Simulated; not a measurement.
LiGaH2 at 13 levels of theory: results, times and hardware

LiGaH2 has 4 atoms, and is taken here as neutral and with spin multiplicity 3, which need not be its ground state. A run at the full CI/6-31G level (42 basis functions) needed 8.5 s, on 1 thread of an AMD EPYC 9B14. Every run below took under ten seconds.

Neighbour distances: Li–Ga 2.34 Å, Ga–H 1.65 Å, Li–H 1.86 Å. Single points, computed with an electronic-structure code. Hardware for each run: 1 thread of an AMD EPYC 9B14.

Method    Basis                    Energy (hartree)  Correlation energy (hartree)  Wall time  Notes
PBE       6-31G (42 functions)     −1932.81507       –                             1.4 s      unrestricted
B97M-V    6-31G (42 functions)     −1932.79565       –                             3.9 s      unrestricted
r²SCAN    6-31G (42 functions)     −1933.12055       –                             2.0 s      unrestricted
HF        6-31G (42 functions)     −1931.46613       –                             1.4 s      unrestricted
B3LYP     6-31G (42 functions)     −1933.20238       –                             1.3 s      unrestricted
PBE0      6-31G (42 functions)     −1932.87055       –                             1.3 s      unrestricted
ωB97M-V   6-31G (42 functions)     −1933.01644       –                             6.0 s      unrestricted
B2PLYP    6-31G (42 functions)     −1932.69923       –                             1.6 s      15 frozen orbitals; unrestricted
MP2       def2-SVP (51 functions)  −1946.66958       −0.06484                      0.75 s     15 frozen orbitals; unrestricted; scalar-relativistic; also forces
RPA@PBE   6-31G (42 functions)     −1931.54760       −0.10232                      1.8 s      15 frozen orbitals; unrestricted
CCSD(T)   6-31G (42 functions)     −1931.51804       −0.05191                      0.93 s     15 frozen orbitals; unrestricted
CCSDT(Q)  6-31G (42 functions)     −1931.51847       −0.05233                      3.6 s      15 frozen orbitals; unrestricted
full CI   6-31G (42 functions)     −1931.51823       –                             8.5 s      15 frozen orbitals; restricted open-shell

No ratio to PBE/6-31G is drawn for the higher levels, because of different settings or searches for a lower state. CCSDT(Q)/6-31G lies 0.43 millihartree below CCSD(T)/6-31G.

The full CI/6-31G run was launched with:
    dft run in.yaml --threads 1 --pin off --events-out ev --progress --plain --max-ram 2393MiB

Each time is the wall time of a single run on a shared host, where other jobs can slow it. The program was a development build of December 2026, and later builds may differ in speed. Unless noted, its times include a search for a lower state from other starts. The results hold for the settings shown, and need not be converged.
